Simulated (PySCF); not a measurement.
C3H5, doublet, SMILES `[CH2]C=C`.

Method: r2SCAN/6-31G*; geometry: GFN2-xTB; program: PySCF.

Geometry (Å), atoms numbered from 1:

```
C1       1.2130    0.1962    0.0000
C2      -0.0000   -0.4452    0.0000
C3      -1.2130    0.1963    0.0000
H4       2.1392   -0.3482    0.0000
H5       1.2693    1.2707    0.0000
H6      -0.0003   -1.5287    0.0000
H7      -2.1392   -0.3481    0.0000
H8      -1.2692    1.2708    0.0000
```

[The picture that belongs here is missing.]

Deformation density (molecule less spherical free atoms) in the molecular plane; contours at ±0.05 to ±0.8 e/Å³; solid blue lines: gain, dashed red lines: loss.

**Which bonds collect the most charge, and which the least?**

C1–H4 and C3–H7: +0.66 e/Å³ at the bond critical point (bond length 1.07 Å, Mayer order 0.9). C1–H5 and C3–H8: +0.65 e/Å³ at the bond critical point (bond length 1.08 Å, Mayer order 0.9). C2–H6: +0.65 e/Å³ at the bond critical point (bond length 1.08 Å, Mayer order 0.9). C2–C3 and C1–C2: +0.61 e/Å³ at the bond critical point (bond length 1.37 Å, Mayer order 1.5). In all, 1.5 electrons are displaced relative to the promolecule.

**Where do the Hirshfeld charges lie?**

The most positive Hirshfeld charge is on H6 (+0.04 e), the most negative on C1 and C3 (−0.08 e).

```tsv
atom	charge (e)
C1	−0.08
C2	−0.05
C3	−0.08
H4	+0.04
H5	+0.04
H6	+0.04
H7	+0.04
H8	+0.04
```

Command: `OMP_NUM_THREADS=1 python input.py`. 43 s on 1 thread of Intel(R) Xeon(R) Processor @ 2.30GHz, with other jobs on the host, peak memory 0.31 GiB
